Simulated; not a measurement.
The cost of calculations on Pd4S3

Pd4S3 has 7 atoms, and is taken here as neutral and with spin multiplicity 1. A run at the RPA@PBE/def2-TZVP level (271 basis functions) took 10 s, on 4 threads of an Intel Xeon 6975P-C (Granite Rapids), building on an earlier run. Every run below took under a minute.

Neighbour distances: Pd–Pd 2.67 to 3.40 Å, Pd–S 2.19 to 2.33 Å. Single points, computed with an electronic-structure code. Settings: def2-TZVP (271 functions); no search from other starts; core potential; started from an earlier run. Each run used 4 threads of an Intel Xeon 6975P-C (Granite Rapids).

Method      Energy (hartree)  Correlation energy (hartree)  HOMO–LUMO gap (eV)  Dipole (D)  Wall time  Notes
LDA         −1701.62013       –                             0.79                –           1.9 s
PBE-D4      −1706.12626       –                             0.81                1.35        4.0 s      also forces
r²SCAN-D4   −1706.61723       –                             0.96                –           7.5 s
HSE06-D4    −1705.98368       –                             1.64                –           8.0 s
PBE0-D4     −1706.00578       –                             2.38                –           8.0 s
r²SCAN0-D4  −1706.33126       –                             2.46                –           12 s
MP2         −1703.53650       −2.80585                      –                   –           45 s       15 frozen orbitals
RPA@PBE     −1704.26126       −3.71062                      –                   –           10 s       15 frozen orbitals

No ratio to PBE-D4 is drawn for the higher levels, since the runs differ in settings.

The RPA@PBE run was launched with:
    dft run in.yaml --threads 4 --pin off --events-out ev --progress --plain --max-ram 4787MiB

Times are wall-clock times, each measured once on a host shared with other jobs, which makes it rough. The times of the program are those of a development build of December 2026. Results belong to these settings; their convergence is not shown here.
